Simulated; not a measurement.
# C2H3CaCl at 2 levels of theory: results, times and hardware

C2H3CaCl has 7 atoms, and is taken here as neutral and with spin multiplicity 1. A run at the r²SCAN-D4/def2-SVP level (85 basis functions) needed 1.8 s, on 2 threads of an Arm Neoverse V2. Every run below took under ten seconds.

Neighbour distances include: Ca–Cl 2.54 Å, Ca–C 2.28 to 2.75 Å, C–Cl 1.78 Å, C–C 1.31 Å. Single points, computed with an electronic-structure code. Each one ran with 2 threads of an Arm Neoverse V2.

| Method | Basis | Energy (hartree) | Wall time | Notes |
| --- | --- | --- | --- | --- |
| r²SCAN-D4 | def2-SVP (85 functions) | −1215.33572 | 1.8 s | no search from other starts |
| HF | STO-3G (35 functions) | −1200.96642 | 0.14 s |  |

No ratio is drawn from the two times, since the runs differ in settings.

The r²SCAN-D4/def2-SVP run was launched with `dft run input.yaml --threads 2 --pin off --max-ram 4350MiB --events-out events.jsonl --progress --plain --runs-dir runs`.

Each time is the wall time of a single run on a shared host, where other jobs can slow it. The times of the program are those of a development build of December 2026. Unless noted, its times include a search for a lower state from other starts. The results hold for the settings shown, and need not be converged.
